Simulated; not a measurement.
# Timings for Ti35O72: PBE and r²SCAN

The system is a supercell of composition Ti35O72 with a charge of −1 per cell. A run at the r²SCAN level (107 atoms, 1×1×1 k mesh) needed 7.8 s, on one NVIDIA H100 GPU and 4 threads of an AMD EPYC 7R13 (Zen 3). Every run below took under ten seconds.

Cell: 107 atoms, edges of 11.396, 11.396 and 11.091 Å, angles of 110°, 110° and 90°, 11.78 Å³ per atom. Single points with forces, run with an electronic-structure code. Settings: a 1×1×1 k mesh; spin-polarised; total moment held. Hardware for each run: one NVIDIA H100 GPU and 4 threads of an AMD EPYC 7R13 (Zen 3).

| Method | Basis | Gap (eV) | Largest force (eV/Å) | Net moment (μB) | Wall time | Notes |
| --- | --- | --- | --- | --- | --- | --- |
| PBE | PAW (an earlier set), 420 eV | 0.16 | 0.022 | 3.00 | 4.0 s | started from an earlier run |
| r²SCAN | PAW (an earlier set), 500 eV | 0.28 | 0.803 | 3.00 | 7.8 s |  |

No ratio is drawn from the two times, since the runs differ in settings.

Each time is the wall time of a single run on a host shared with other jobs, which makes it rough. Other jobs may have used the GPU too. The program was a development build of December 2026, and later builds may differ in speed. With spin, its times can include a search for a lower state. Gaps lie between the cell's highest filled and lowest empty level on the k mesh. Some runs may not have reached the lowest state. The results hold for the settings shown, and need not be converged.
